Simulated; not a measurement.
# Timings for CH5AgGeO: HF and r²SCAN

CH5AgGeO has 9 atoms, and is taken here as neutral and with spin multiplicity 1. A run at the r²SCAN-D4/def2-SVP level (116 basis functions) finished in 2.9 s, on 2 threads of an Intel Xeon at 2.7 GHz. Every run below took under ten seconds.

Neighbour distances include: Ag–Ge 2.88 Å, Ag–O 2.29 Å, Ge–O 1.79 Å, C–O 1.41 Å. Single points, run with an electronic-structure code. Hardware for each run: 2 threads of an Intel Xeon at 2.7 GHz.
- r²SCAN-D4 (def2-SVP, 116 functions; no search from other starts; core potential): 2.9 s; energy −2339.89390 hartree
- HF (STO-3G, 60 functions): 1.0 s; energy −7312.39613 hartree

No ratio is drawn from the two times, since the runs differ in settings.

The r²SCAN-D4/def2-SVP run was launched with `dft run input.yaml --threads 2 --pin off --max-ram 4350MiB --events-out events.jsonl --progress --plain --runs-dir runs`.

Times are wall-clock times, each measured once on a host shared with other jobs, which makes it rough. The program was a development build of December 2026, and later builds may differ in speed. Unless noted, its times include a search for a lower state from other starts. Results belong to these settings; their convergence is not shown here.
